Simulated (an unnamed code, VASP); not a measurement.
# The cost of calculations on RuB2

The system is a crystal of composition RuB2. A relaxation of cell and atoms at the r²SCAN level (3 atoms, 22×22×22 k mesh) finished in 2.4 min in the unnamed code, on 1 thread of an Intel Xeon Platinum 8488C (Sapphire Rapids).

Starting cell: 3 atoms, space group I4/mmm, edges of 3.921 Å, angles of 139.1°, 139.1° and 59.2°, 8.53 Å³ per atom. Relaxation of cell and atoms, computed with the unnamed code. Settings: plane waves to 500 eV with PAW; a 22×22×22 k mesh; no spin polarisation. r²SCAN took 2.4 min on 1 thread of an Intel Xeon Platinum 8488C (Sapphire Rapids). Result: relaxed volume 8.52 Å³/atom, no gap.

Starting cell: 3 atoms, space group I4/mmm, edges of 3.913 Å, angles of 138.6°, 138.6° and 60°, 8.66 Å³ per atom. Relaxation of cell and atoms, run with VASP 6.6.1. Settings: plane waves to 500 eV with PAW (B, Ru_pv); a 16×16×16 k mesh; no spin polarisation; PBEsol. Result: relaxed volume 8.43 Å³/atom, no gap.

The r²SCAN run was launched with `dft run input.yaml --threads 1 --pin off --max-ram 2560MiB --backend cpu --events-out ev --progress --plain --runs-dir out`.

Each time is the wall time of a single run on a shared host, where other jobs can slow it. The unnamed code was a development build of December 2026, and later builds may differ in speed. Results belong to these settings; their convergence is not shown here.
